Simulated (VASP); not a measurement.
Sb8O19Br at 2 levels of theory: results, times and hardware

The system is a supercell of composition Sb8O19Br. A run at the r²SCAN level (28 atoms, 3×3×3 k mesh) finished in 12 min in VASP, with 4 MPI ranks on an Intel Xeon Platinum 8488C (Sapphire Rapids).

Cell: 28 atoms, edges of 7.227 Å, angles of 60°, 9.53 Å³ per atom. Single points with forces, stress and populations, run with VASP 6.6.1. Settings: a 3×3×3 k mesh; spin-polarised.

Method  Basis                    Gap (eV)  Pressure (GPa)  Largest force (eV/Å)  Wall time  Hardware                                                  Notes
PBE     PAW (Br, O, Sb), 520 eV  none      38.1            0.254                 18 min     1 MPI rank, Intel Xeon
r²SCAN  PAW (Br, O, Sb), 580 eV  none      28.3            0.643                 12 min     4 MPI ranks, Intel Xeon Platinum 8488C (Sapphire Rapids)  also field gradients

No ratio is drawn from the two times, since the runs differ in hardware and settings. The time of r²SCAN includes a first step with PBE, which took 4.9 min.

Each step of the r²SCAN run was launched with:
    mpirun -np 4 vasp_std > vasp.out

Each time is the wall time of a single run on a shared host, where other jobs can slow it. Results belong to these settings; their convergence is not shown here.
